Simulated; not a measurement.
# Ga2P2H at 2 levels of theory: results, times and hardware

Ga2P2H has 5 atoms, and is taken here with a charge of −1 and with spin multiplicity 3, which need not be its ground state. A run at the r²SCAN-D4/def2-SVPD level (132 basis functions) took 3.9 s, on 2 threads of an Intel Xeon 6975P-C (Granite Rapids). Every run below took under a minute.

Neighbour distances: Ga–Ga 2.91 Å, Ga–P 2.42 to 2.67 Å, P–P 2.07 Å. No bond of normal length joins Ga2P2 and H, which come within 1.96 Å. Single points, run with an electronic-structure code. Settings: unrestricted. Each one ran with 2 threads of an Intel Xeon 6975P-C (Granite Rapids).
- r²SCAN-D4 (def2-SVPD, 132 functions; no search from other starts): 3.9 s; energy −4532.29958 hartree
- HF (STO-3G, 55 functions): 23 s; energy −4476.28128 hartree

No ratio is drawn from the two times, since the runs differ in settings. The highest filled level lies above zero in at least one run, where the extra charge is then held only by the finite basis. ⟨S²⟩ of the unrestricted determinant reaches 3.70, against 2.00 for a pure spin state.

The r²SCAN-D4/def2-SVPD run was launched with `dft run input.yaml --threads 2 --pin off --max-ram 4350MiB --events-out events.jsonl --progress --plain --runs-dir runs`.

Times are wall-clock times, each measured once on a shared host, where other jobs can slow it. The program was a development build of December 2026, and later builds may differ in speed. Unless noted, its times include a search for a lower state from other starts. The results hold for the settings shown, and need not be converged.
